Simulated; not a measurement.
CaMgLaTaO6: results and run times by method

The system is a crystal of composition CaMgLaTaO6. A run at the r²SCAN level (20 atoms, 5×4×3 k mesh) needed 92 s, on 1 thread of an Intel Xeon Platinum 8488C (Sapphire Rapids). Every run below took under five minutes.

Cell: 20 atoms, space group Pc, edges of 5.586, 5.728 and 9.682 Å, angles of 90°, 125.2° and 90°, 12.65 Å³ per atom. Single points with forces, stress, populations and field gradients, computed with an electronic-structure code. Settings: a 5×4×3 k mesh; no spin polarisation. Each run used 1 thread of an Intel Xeon Platinum 8488C (Sapphire Rapids).

Method  Basis        Gap (eV)  Pressure (GPa)  Largest force (eV/Å)  Wall time
PBE     PAW, 420 eV  4.17      −0.2            0.150                 46 s
r²SCAN  PAW, 500 eV  4.65      −4.1            0.328                 92 s

No ratio is drawn from the two times, since the runs differ in settings.

The r²SCAN run was launched with:
    dft run input.yaml --threads 1 --pin off --max-ram 2560MiB --backend cpu --events-out ev --progress --plain --runs-dir out

Times are wall-clock times, each measured once on a shared host, where other jobs can slow it. The program was a development build of December 2026, and later builds may differ in speed. Gaps are read on the k mesh, which can miss the band edges. Results belong to these settings; their convergence is not shown here.
